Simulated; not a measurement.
# CH6BGaSi at 8 levels of theory: results, times and hardware

CH6BGaSi has 10 atoms, and is taken here as neutral and with spin multiplicity 1. A run at the CCSD(T)/def2-TZVPP level (236 basis functions) took 96 s, on 4 threads of an Arm Neoverse V2. Every run below took under five minutes.

Neighbour distances include: Ga–Si 2.65 Å, Ga–C 2.28 Å, Si–C 1.98 Å, B–Si 2.02 Å. Single points, computed with an electronic-structure code. Each run used 4 threads of an Arm Neoverse V2.

| Method | Basis | Energy (hartree) | Correlation energy (hartree) | HOMO–LUMO gap (eV) | Dipole (D) | Wall time | Notes |
| --- | --- | --- | --- | --- | --- | --- | --- |
| PBE-D4 | def2-TZVPP (236 functions) | −2280.37318 | – | 3.11 | 2.92 | 2.5 s | also forces |
| r²SCAN-D4 | def2-TZVPP (236 functions) | −2280.82350 | – | 3.46 | 2.85 | 5.5 s | also forces |
| B3LYP-D4 | def2-TZVPP (236 functions) | −2280.99947 | – | 4.31 | 3.13 | 4.8 s | also forces |
| PBE0-D4 | def2-TZVPP (236 functions) | −2280.44907 | – | 4.69 | – | 3.1 s |  |
| ωB97X-V | def2-TZVPP (236 functions) | −2280.65461 | – | 8.56 | – | 8.0 s |  |
| B2PLYP | def2-TZVPP (236 functions) | −2280.34363 | – | – | – | 5.5 s | 16 frozen orbitals |
| MP2 | def2-QZVPP (453 functions) | −2279.15790 | −0.91582 | – | – | 21 s | 16 frozen orbitals |
| CCSD(T) | def2-TZVPP (236 functions) | −2278.89927 | −0.70874 | – | – | 96 s | 16 frozen orbitals |

On like hardware and at like settings, r²SCAN-D4/def2-TZVPP took about 2.2 times as long as PBE-D4/def2-TZVPP, and B3LYP-D4/def2-TZVPP about 1.9 times. No ratio to PBE-D4/def2-TZVPP is drawn for the other higher levels, since the runs differ in settings.

The CCSD(T)/def2-TZVPP run was launched with `dft run in.yaml --threads 4 --pin off --events-out ev --progress --plain --max-ram 10444MiB`.

Each time is the wall time of a single run on a shared host, where other jobs can slow it. The program was a development build of December 2026, and later builds may differ in speed. Unless noted, its times include a search for a lower state from other starts. The results hold for the settings shown, and need not be converged.
